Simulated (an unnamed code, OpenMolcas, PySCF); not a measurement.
# C3H2F4: results and run times by method

C3H2F4 (SMILES FC=CC(F)(F)F) has 9 atoms, and is taken here as neutral and with spin multiplicity 1. A run at the CCSD(T)/def2-SVP level (108 basis functions) finished in the unnamed code, on 1 thread of an Arm Neoverse V1.

Neighbour distances: C–F 1.33 to 1.34 Å, C–C 1.32 to 1.49 Å, C–H 1.08 Å. Single points, computed with PySCF 2.14.0. Settings: 6-31G* (102 functions).

| Method | Energy (hartree) | Correlation energy (hartree) | HOMO–LUMO gap (eV) | Dipole (D) | Wall time | Hardware | Notes |
| --- | --- | --- | --- | --- | --- | --- | --- |
| PBE | −514.33462 | – | 5.63 | 1.08 | 30 s | 1 thread, Arm Neoverse V2 |  |
| revPBE | −514.68431 | – | 5.66 | 1.07 | 30 s | 1 thread, Arm Neoverse V2 |  |
| TPSS | −514.89824 | – | 5.85 | 1.10 | 62 s | 1 thread, Arm Neoverse V2 |  |
| r²SCAN | −514.62631 | – | 6.12 | 1.13 | 61 s | 1 thread, Arm Neoverse V2 |  |
| HF | −512.49868 | – | 15.24 | 1.23 | 12 s | 1 thread, Arm Neoverse V1 | also forces |
| B3LYP | −514.84985 | – | 7.54 | 1.11 | 31 s | 1 thread, Arm Neoverse V2 |  |
| M06-2X | −514.67536 | – | 10.39 | 1.15 | 62 s | 1 thread, Arm Neoverse V2 |  |
| PBE0 | −514.34883 | – | 8.04 | 1.13 | 31 s | 1 thread, Arm Neoverse V2 |  |
| B2PLYP | −514.42510 | – | – | – | 30 s | 1 thread, Arm Neoverse V2 | 7 frozen orbitals |
| MP2 | −513.54206 | −1.04339 | – | – | 23 s | 1 thread, Arm Neoverse V1 | 7 frozen orbitals; also forces |
| CCSD(T) | −513.59495 | −1.09627 | – | – | 2.8 min | 1 thread, Arm Neoverse V2 | 7 frozen orbitals |

On like hardware and at like settings, r²SCAN took about 2.0 times as long as PBE, PBE0 about as long and CCSD(T) about 5.7 times. No ratio to PBE is drawn for B2PLYP or MP2, because of different hardware or settings or possibly different loads on the hosts. MP2 gives 95 % of the correlation energy of CCSD(T).

The geometry is the same as above. Single points, run with OpenMolcas 26.06. Settings: 6-31G* (102 functions). Hardware for each run: 1 thread of an Intel Xeon Platinum 8259CL (Cascade Lake).

| Method | Energy (hartree) | Correlation energy (hartree) | HOMO–LUMO gap (eV) | Dipole (D) | Notes |
| --- | --- | --- | --- | --- | --- |
| PBE | −514.33462 | – | 5.63 | 1.08 | also forces |
| r²SCAN | −514.62630 | – | 6.12 | 1.13 | also forces |
| HF | −512.49868 | – | 15.24 | 1.23 | also forces |
| B3LYP | −514.84985 | – | 7.54 | 1.11 | also forces |
| B2PLYP | −514.42510 | – | – | – | 7 frozen orbitals |
| MP2 | −513.54206 | −1.04339 | – | – | 7 frozen orbitals |
| CCSD(T) | −513.59495 | −1.09627 | – | – | 7 frozen orbitals; Cholesky decomposition |

Another geometry was used too. Neighbour distances: C–F 1.32 to 1.34 Å, C–C 1.33 to 1.49 Å, C–H 1.09 Å. Single points, computed with the unnamed code. Settings: def2-SVP (108 functions). Each one ran with 1 thread of an Arm Neoverse V1.

| Method | Energy (hartree) | Correlation energy (hartree) | Notes |
| --- | --- | --- | --- |
| PBE | −513.96663 | – |  |
| r²SCAN | −514.24633 | – |  |
| HF | −512.09802 | – |  |
| B3LYP | −514.47739 | – |  |
| B2PLYP | −514.06182 | – | 7 frozen orbitals |
| MP2 | −513.21445 | −1.11643 | 7 frozen orbitals |
| CCSD(T) | −513.27147 | −1.17345 | 7 frozen orbitals |

MP2 gives 95 % of the correlation energy of CCSD(T).

The CCSD(T)/def2-SVP run was launched with `dft run run.yaml --threads 1 --pin off --max-ram 3480MiB --events-out events.jsonl --progress --plain --runs-dir runs`.

Times are wall-clock times, each measured once on a shared host, where other jobs can slow it. The unnamed code was a development build of December 2026. The results hold for the settings shown, and need not be converged.
